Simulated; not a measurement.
# MoClF5 at 2 levels of theory: results, times and hardware

MoClF5 has 7 atoms, and is taken here as neutral and with spin multiplicity 1. A run at the CCSD(T)/def2-SVP level (119 basis functions) needed 91 s, on 2 threads of an Arm Neoverse V2. Every run below took under five minutes.

Neighbour distances: Mo–F 1.82 to 2.58 Å, Cl–F 1.67 Å. Single points, computed with an electronic-structure code. Settings: core potential. Each one ran with 2 threads of an Arm Neoverse V2.

| Method | Basis | Energy (hartree) | Correlation energy (hartree) | Wall time | Notes |
| --- | --- | --- | --- | --- | --- |
| MP2 | def2-TZVPP (253 functions) | −1026.43258 | −1.94476 | 26 s | 10 frozen orbitals |
| CCSD(T) | def2-SVP (119 functions) | −1025.11403 | −1.45811 | 91 s | 10 frozen orbitals |

No ratio is drawn from the two times, since the runs differ in settings.

The CCSD(T)/def2-SVP run was launched with `dft run input.yaml --threads 2 --pin off --max-ram 5220MiB --events-out events.jsonl --progress --plain --runs-dir runs`.

Times are wall-clock times, each measured once on a shared host, where other jobs can slow it. The program was a development build of December 2026, and later builds may differ in speed. Unless noted, its times include a search for a lower state from other starts. The results hold for the settings shown, and need not be converged.
